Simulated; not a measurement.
# The cost of calculations on Si48NO96

The system is a supercell of composition Si48NO96 with a charge of −1 per cell. A run at the HSE06 level (145 atoms, 1×1×1 k mesh) took 19 s, on one NVIDIA H100 GPU and 4 threads of an AMD EPYC 7R13 (Zen 3), building on an earlier run. Every run below took under a minute.

Cell: 145 atoms, edges of 11.362, 14.372 and 14.189 Å, angles of 90°, 90° and 108.4°, 15.16 Å³ per atom. Single points with forces, run with an electronic-structure code. Settings: a 1×1×1 k mesh; no spin polarisation. Hardware for each run: one NVIDIA H100 GPU and 4 threads of an AMD EPYC 7R13 (Zen 3).
- PBE (plane waves to 420 eV with PAW (an earlier set); started from an earlier run): 2.5 s; gap 2.41 eV, largest force 0.032 eV/Å
- r²SCAN (plane waves to 500 eV with PAW (an earlier set)): 3.4 s; gap 2.90 eV, largest force 0.397 eV/Å
- HSE06 (plane waves to 420 eV with PAW (an earlier set); started from an earlier run; also populations and analysis of states): 19 s; gap 3.99 eV, largest force 0.986 eV/Å

No ratio to PBE is drawn for r²SCAN or HSE06, since the runs differ in settings. From PBE to HSE06 the gap goes from 2.41 to 3.99 eV.

Each time is the wall time of a single run on a shared host, where other jobs can slow it. Other jobs may have used the GPU too. The program was a development build of December 2026, and later builds may differ in speed. Gaps lie between the cell's highest filled and lowest empty level on the k mesh. The results hold for the settings shown, and need not be converged.
